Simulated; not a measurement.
# B2SiNH3 at 2 levels of theory: results, times and hardware

B2SiNH3 (SMILES B1B2[SiH2]N12) has 7 atoms, and is taken here as neutral and with spin multiplicity 1. A run at the r²SCAN-D4/def2-SVP level (75 basis functions) finished in 2.2 s, on 1 thread of an Arm Neoverse V1. Every run below took under ten seconds.

Neighbour distances include: Si–N 1.76 Å, B–Si 1.89 Å, B–N 1.38 to 1.56 Å, B–B 1.56 Å. Single points, run with an electronic-structure code. Each one ran with 1 thread of an Arm Neoverse V1.

| Method | Basis | Energy (hartree) | Wall time | Notes |
| --- | --- | --- | --- | --- |
| r²SCAN-D4 | def2-SVP (75 functions) | −395.42665 | 2.2 s | no search from other starts |
| HF | STO-3G (27 functions) | −389.73361 | 0.16 s |  |

No ratio is drawn from the two times, since the runs differ in settings.

The r²SCAN-D4/def2-SVP run was launched with `dft run input.yaml --threads 1 --pin off --max-ram 2610MiB --events-out events.jsonl --progress --plain --runs-dir runs`.

Times are wall-clock times, each measured once on a shared host, where other jobs can slow it. The times of the program are those of a development build of December 2026. Unless noted, its times include a search for a lower state from other starts. Results belong to these settings; their convergence is not shown here.
